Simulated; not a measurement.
# Timings for C6H5ClFN: r²SCAN, CCSD(T) and more

C6H5ClFN (SMILES Nc1cccc(Cl)c1F) has 14 atoms, and is taken here as neutral and with spin multiplicity 1. A run at the CCSD(T)/def2-SVP level (155 basis functions) took 57 s, on 4 threads of an Arm Neoverse V1. Every run below took under a minute.

Neighbour distances include: C–Cl 1.74 Å, C–F 1.35 Å, C–N 1.38 Å, C–C 1.40 to 1.42 Å. Single points, computed with an electronic-structure code. Each one ran with 4 threads of an Arm Neoverse V1.

| Method | Basis | Energy (hartree) | Correlation energy (hartree) | Wall time | Notes |
| --- | --- | --- | --- | --- | --- |
| MP2 | def2-TZVPP (360 functions) | −845.23948 | −1.58586 | 15 s | 13 frozen orbitals |
| CCSD(T) | def2-SVP (155 functions) | −844.41258 | −1.35745 | 57 s | 13 frozen orbitals |

No cost ratio is given, since the runs differ in settings.

Another geometry was used too. Neighbour distances include: C–Cl 1.73 Å, C–F 1.36 Å, C–N 1.37 Å, C–C 1.38 to 1.40 Å. Single point, run with an electronic-structure code. Settings: def2-SVP (155 functions); no search from other starts. r²SCAN-D4 took 2.3 s on 4 threads of an Arm Neoverse V1. Result: energy −845.78091 hartree.

The CCSD(T)/def2-SVP run was launched with `dft run input.yaml --threads 4 --pin off --max-ram 7830MiB --events-out events.jsonl --progress --plain --runs-dir runs`.

Each time is the wall time of a single run on a host shared with other jobs, which makes it rough. The times of the program are those of a development build of December 2026. Unless noted, its times include a search for a lower state from other starts. The results hold for the settings shown, and need not be converged.
